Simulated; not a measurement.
# The cost of calculations on C5H2

C5H2 (SMILES [CH]C#CC#C) has 7 atoms, and is taken here as neutral and with spin multiplicity 3, which need not be its ground state. A geometry optimisation at the MP2/def2-TZVPP level (183 basis functions) needed 79 s, on 2 threads of an Arm Neoverse V2. Every run below took under five minutes.

Neighbour distances at the start: C–C 1.26 to 1.32 Å, C–H 1.08 Å. Geometry optimisations, computed with an electronic-structure code. Settings: unrestricted.

| Method | Basis | Energy (hartree) | Wall time | Hardware | Notes |
| --- | --- | --- | --- | --- | --- |
| PBE-D4 | def2-SVP (80 functions) | −191.13740 | 5.1 s | 2 threads, Arm Neoverse V2 |  |
| r²SCAN-D4 | def2-TZVPP (183 functions) | −191.47823 | 29 s | 4 threads, Intel Xeon at 2.5 GHz (Skylake/Cascade Lake) |  |
| HF | 6-31G* (79 functions) | −190.33399 | 6.2 s | 2 threads, Arm Neoverse V2 |  |
| B3LYP-D4 | def2-TZVPP (183 functions) | −191.59953 | 26 s | 4 threads, Intel Xeon at 2.5 GHz (Skylake/Cascade Lake) |  |
| PBE0-D4 | def2-TZVPP (183 functions) | −191.34774 | 28 s | 2 threads, Arm Neoverse V2 |  |
| B2PLYP | def2-TZVPP (183 functions) | −191.41051 | 21 s | 4 threads, AMD EPYC 9R45 (Zen 5) | 5 frozen orbitals |

No ratio to PBE-D4/def2-SVP is drawn for the higher levels, since the runs differ in hardware or settings. ⟨S²⟩ of the unrestricted determinant reaches 2.78, against 2.00 for a pure spin state.

Neighbour distances at the start: C–C 1.24 to 1.30 Å, C–H 1.06 Å. Geometry optimisation, run with an electronic-structure code. Settings: def2-TZVPP (183 functions); unrestricted. MP2 (5 frozen orbitals) took 79 s on 2 threads of an Arm Neoverse V2. Result: energy −191.03808 hartree, correlation energy −0.63709 hartree.

⟨S²⟩ of the unrestricted determinant reaches 2.61, against 2.00 for a pure spin state.

The MP2/def2-TZVPP run was launched with `dft run input.yaml --threads 2 --pin off --max-ram 5120MiB --backend cpu --events-out ev --progress --plain --runs-dir out`.

Times are wall-clock times, each measured once on a shared host, where other jobs can slow it. The times of the program are those of a development build of December 2026. Unless noted, its times include a search for a lower state from other starts. Results belong to these settings; their convergence is not shown here.
